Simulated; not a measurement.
How long does MP2 take for C6H14GeN2?

C6H14GeN2 has 23 atoms, and is taken here as neutral and with spin multiplicity 1. A run at the MP2/def2-SVP level (214 basis functions) finished in 6.0 s, on 4 threads of an Arm Neoverse V2, building on an earlier run.

Neighbour distances include: Ge–N 1.84 Å, Ge–C 1.95 Å, C–N 1.45 Å, C–C 1.34 Å. Single points, computed with an electronic-structure code. Settings: no search from other starts. Each run used 4 threads of an Arm Neoverse V2.

Method     Basis                      Energy (hartree)  Correlation energy (hartree)  HOMO–LUMO gap (eV)  Wall time  Notes
PBE-D4     def2-TZVP (380 functions)  −2422.90642       –                             3.44                5.5 s      started from an earlier run
r²SCAN-D4  def2-TZVP (380 functions)  −2423.45136       –                             3.87                12 s       started from an earlier run
HF         6-31G (127 functions)      −2419.11436       –                             12.83               1.4 s
B3LYP-D4   6-31G (127 functions)      −2423.18732       –                             5.25                3.0 s
HSE06-D4   def2-TZVP (380 functions)  −2422.97831       –                             4.96                12 s       started from an earlier run
PBE0-D4    def2-TZVP (380 functions)  −2422.99901       –                             5.74                12 s       started from an earlier run
MP2        def2-SVP (214 functions)   −2420.45993       −1.38897                      –                   6.0 s      17 frozen orbitals; started from an earlier run

At the same numerical settings on the same kind of machine, B3LYP-D4/6-31G took about 2.0 times as long as HF/6-31G. No ratio to HF/6-31G is drawn for HSE06-D4/def2-TZVP, PBE0-D4/def2-TZVP or MP2/def2-SVP, since the runs differ in settings.

The MP2/def2-SVP run was launched with:
    dft run in.yaml --threads 4 --pin off --events-out ev --progress --plain --max-ram 6963MiB

Each time is the wall time of a single run on a host shared with other jobs, which makes it rough. The times of the program are those of a development build of December 2026. Results belong to these settings; their convergence is not shown here.
